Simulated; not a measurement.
What PBE and PBE0 cost for Li5Te2

Li5Te2 has 7 atoms, and is taken here with a charge of +1 and with spin multiplicity 3, which need not be its ground state. A run at the PBE0-D4/def2-TZVP level (170 basis functions) took 30 s, on 4 threads of an Arm Neoverse V2. Every run below took under a minute.

Neighbour distances: Li–Te 2.49 to 2.69 Å, Li–Li 3.18 Å. Single points, computed with an electronic-structure code. Settings: def2-TZVP (170 functions); unrestricted; no search from other starts; core potential. Each one ran with 4 threads of an Arm Neoverse V2.

Method     Energy (hartree)  Wall time  Notes
PBE-D4     −573.51384        30 s       started from an earlier run
r²SCAN-D4  −573.82351        49 s       started from an earlier run
PBE0-D4    −573.56633        30 s

No ratio to PBE-D4 is drawn for r²SCAN-D4 or PBE0-D4, because of different settings or a start from an earlier run.

The PBE0-D4 run was launched with:
    dft run in.yaml --threads 4 --pin off --events-out ev --progress --plain --max-ram 3916MiB

Times are wall-clock times, each measured once on a host shared with other jobs, which makes it rough. The times of the program are those of a development build of December 2026. Results belong to these settings; their convergence is not shown here.
